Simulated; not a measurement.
# The cost of calculations on C7H12O2

C7H12O2 has 21 atoms, and is taken here with a charge of +1 and with spin multiplicity 2. A run at the CCSD(T)/def2-TZVPP level (447 basis functions) needed 4.9 min, on one NVIDIA H100 GPU and 4 threads of an AMD EPYC 7R13 (Zen 3). Every run below took under ten minutes.

Neighbour distances: C–O 1.20 to 1.21 Å, C–C 1.51 to 1.53 Å, C–H 1.09 to 1.11 Å. Single points, computed with an electronic-structure code. Settings: unrestricted. Each one ran with one NVIDIA H100 GPU and 4 threads of an AMD EPYC 7R13 (Zen 3).

| Method | Basis | Energy (hartree) | Correlation energy (hartree) | Wall time | Notes |
| --- | --- | --- | --- | --- | --- |
| PBE-D4 | def2-TZVPP (447 functions) | −423.74265 | – | 20 s |  |
| r²SCAN-D4 | def2-TZVPP (447 functions) | −424.01726 | – | 24 s |  |
| B3LYP-D4 | def2-TZVPP (447 functions) | −424.27544 | – | 13 s |  |
| PBE0-D4 | def2-TZVPP (447 functions) | −423.75713 | – | 13 s |  |
| ωB97M-V | def2-TZVPP (447 functions) | −424.04983 | – | 45 s |  |
| B2PLYP | def2-TZVPP (447 functions) | −423.87711 | – | 33 s | 9 frozen orbitals |
| MP2 | def2-QZVPP (873 functions) | −423.34201 | −1.68700 | 22 s | 9 frozen orbitals |
| CCSD(T) | def2-TZVPP (447 functions) | −423.36939 | −1.73349 | 4.9 min | 9 frozen orbitals |

No ratio to PBE-D4/def2-TZVPP is drawn for the higher levels, because of different settings or searches for a lower state.

The CCSD(T)/def2-TZVPP run was launched with `dft run in.yaml --threads 4 --pin off --events-out ev --progress --plain --max-ram 66560MiB --backend cuda --devices 0, --max-vram 37GiB`.

Times are wall-clock times, each measured once on a host shared with other jobs, which makes it rough. Other jobs may have used the GPU too. The times of the program are those of a development build of December 2026. Unless noted, its times include a search for a lower state from other starts. The results hold for the settings shown, and need not be converged.
